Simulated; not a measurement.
The cost of calculations on C4H2BrClO

C4H2BrClO (SMILES Clc1occc1Br) has 9 atoms, and is taken here as neutral and with spin multiplicity 1. A run at the CCSD(T)/def2-SVP level (130 basis functions) needed 90 s, on 2 threads of an AMD EPYC (Zen 3). Every run below took under five minutes.

Neighbour distances include: C–Br 1.87 Å, C–Cl 1.70 Å, C–O 1.35 to 1.36 Å, C–C 1.36 to 1.44 Å. Single points, computed with an electronic-structure code. Each run used 2 threads of an AMD EPYC (Zen 3).

Method   Basis                       Energy (hartree)  Correlation energy (hartree)  Wall time  Notes
MP2      def2-TZVPP (273 functions)  −3260.78515       −1.32241                      39 s       19 frozen orbitals
CCSD(T)  def2-SVP (130 functions)    −3259.85696       −1.13074                      90 s       19 frozen orbitals

No cost ratio is given, since the runs differ in settings.

Another geometry was used too. Neighbour distances include: C–Br 1.87 Å, C–Cl 1.70 Å, C–O 1.34 to 1.35 Å, C–C 1.36 to 1.42 Å. Single point, run with an electronic-structure code. Settings: def2-SVP (130 functions); no search from other starts. r²SCAN-D4 took 8.2 s on 2 threads of an AMD EPYC (Zen 3). Result: energy −3262.38686 hartree, HOMO–LUMO gap 4.81 eV.

The CCSD(T)/def2-SVP run was launched with:
    dft run input.yaml --threads 2 --pin off --max-ram 5220MiB --events-out events.jsonl --progress --plain --runs-dir runs

Each time is the wall time of a single run on a shared host, where other jobs can slow it. The times of the program are those of a development build of December 2026. Unless noted, its times include a search for a lower state from other starts. Results belong to these settings; their convergence is not shown here.
